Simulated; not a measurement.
# Timings for Ge4SiH12: PBE, RPA@PBE and more

Ge4SiH12 has 17 atoms, and is taken here as neutral and with spin multiplicity 1. A run at the RPA@PBE/def2-TZVP level (301 basis functions) needed 14 s, on 4 threads of an Arm Neoverse V2, building on an earlier run. Every run below took under a minute.

Neighbour distances: Ge–Si 2.40 Å, Ge–H 1.55 Å. Single points, computed with an electronic-structure code. Settings: no search from other starts. Hardware for each run: 4 threads of an Arm Neoverse V2.

| Method | Basis | Energy (hartree) | Correlation energy (hartree) | HOMO–LUMO gap (eV) | Wall time | Notes |
| --- | --- | --- | --- | --- | --- | --- |
| PBE-D4 | def2-TZVP (301 functions) | −8603.31808 | – | 5.75 | 7.0 s | started from an earlier run; also forces |
| r²SCAN-D4 | def2-TZVP (301 functions) | −8604.67796 | – | 6.22 | 14 s | started from an earlier run |
| HF | STO-3G (93 functions) | −8499.71402 | – | 16.85 | 0.80 s |  |
| LC-ωPBE | def2-TZVP (301 functions) | −8603.56451 | – | 12.09 | 9.0 s | started from an earlier run |
| PBE0-D4 | def2-TZVP (301 functions) | −8603.57785 | – | 7.57 | 16 s | started from an earlier run |
| ωB97M-V | def2-TZVP (301 functions) | −8604.20434 | – | 11.22 | 34 s | started from an earlier run |
| MP2 | def2-TZVP (301 functions) | −8598.54384 | −1.14560 | – | 14 s | 41 frozen orbitals; started from an earlier run |
| RPA@PBE | def2-TZVP (301 functions) | −8599.17700 | −1.90867 | – | 14 s | 41 frozen orbitals; started from an earlier run |

No ratio to PBE-D4/def2-TZVP is drawn for the higher levels, since the runs differ in settings.

The RPA@PBE/def2-TZVP run was launched with `dft run in.yaml --threads 4 --pin off --events-out ev --progress --plain --max-ram 4787MiB`.

Times are wall-clock times, each measured once on a shared host, where other jobs can slow it. The program was a development build of December 2026, and later builds may differ in speed. The results hold for the settings shown, and need not be converged.
